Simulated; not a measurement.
# What PBE and PBE0 cost for AuSn2

AuSn2 has 3 atoms, and is taken here with a charge of +1 and with spin multiplicity 3, which need not be its ground state. A run at the PBE0-D4/def2-TZVP level (140 basis functions) took 3.2 s, on 4 threads of an Arm Neoverse V2. Every run below took under ten seconds.

Neighbour distances: Au–Sn 2.75 Å, Sn–Sn 2.84 Å. Single points, computed with an electronic-structure code. Settings: def2-TZVP (140 functions); unrestricted; no search from other starts; core potential. Each one ran with 4 threads of an Arm Neoverse V2.

| Method | Energy (hartree) | Wall time | Notes |
| --- | --- | --- | --- |
| PBE-D4 | −564.21338 | 2.3 s | started from an earlier run |
| r²SCAN-D4 | −564.38074 | 6.0 s | started from an earlier run |
| PBE0-D4 | −564.16963 | 3.2 s |  |

No ratio to PBE-D4 is drawn for r²SCAN-D4 or PBE0-D4, because of different settings or a start from an earlier run.

The PBE0-D4 run was launched with `dft run in.yaml --threads 4 --pin off --events-out ev --progress --plain --max-ram 3916MiB`.

Each time is the wall time of a single run on a shared host, where other jobs can slow it. The program was a development build of December 2026, and later builds may differ in speed. Results belong to these settings; their convergence is not shown here.
